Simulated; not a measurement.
What PBE and r²SCAN cost for K3Mo2O7Br

The system is a periodic cell of composition K3Mo2O7Br. A run at the r²SCAN level (26 atoms, 4×4×2 k mesh) needed 96 s, on 1 thread of an Arm Neoverse V2.

Cell: 26 atoms, space group P6_3/mmc, edges of 6.156, 6.156 and 15.934 Å, angles of 90°, 90° and 120°, 20.11 Å³ per atom. Single points with forces, stress, populations and field gradients, computed with an electronic-structure code. Settings: a 4×4×2 k mesh; no spin polarisation. Hardware for each run: 1 thread of an Arm Neoverse V2.

Method  Basis        Gap (eV)  Pressure (GPa)  Largest force (eV/Å)  Wall time  Notes
PBE     PAW, 420 eV  2.88      −2.3            0.892                 54 s       also fields on a grid
r²SCAN  PAW, 500 eV  3.21      −5.0            1.372                 96 s

No cost ratio is given, since the runs differ in settings. The forces show that the atoms are well away from equilibrium.

The r²SCAN run was launched with:
    dft run input.yaml --threads 1 --pin off --max-ram 2560MiB --backend cpu --events-out ev --progress --plain --runs-dir out

Each time is the wall time of a single run on a host shared with other jobs, which makes it rough. The program was a development build of December 2026, and later builds may differ in speed. Gaps are read on the k mesh, which can miss the band edges. The results hold for the settings shown, and need not be converged.
